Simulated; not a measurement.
# How long does r²SCAN take for NaP2HF2?

NaP2HF2 has 6 atoms, and is taken here as neutral and with spin multiplicity 1. A run at the r²SCAN-D4/def2-SVP level (84 basis functions) took 3.6 s, on 1 thread of an Arm Neoverse V1. Every run below took under ten seconds.

Neighbour distances include: P–P 2.01 Å, Na–P 2.82 to 3.34 Å, P–F 1.65 Å, Na–F 1.75 to 2.78 Å. Single points, run with an electronic-structure code. Each one ran with 1 thread of an Arm Neoverse V1.
- r²SCAN-D4 (def2-SVP, 84 functions; no search from other starts): 3.6 s; energy −1044.71663 hartree
- HF (STO-3G, 38 functions): 0.24 s; energy −1030.22551 hartree

No ratio is drawn from the two times, since the runs differ in settings.

The r²SCAN-D4/def2-SVP run was launched with `dft run input.yaml --threads 1 --pin off --max-ram 2610MiB --events-out events.jsonl --progress --plain --runs-dir runs`.

Each time is the wall time of a single run on a shared host, where other jobs can slow it. The times of the program are those of a development build of December 2026. Unless noted, its times include a search for a lower state from other starts. The results hold for the settings shown, and need not be converged.
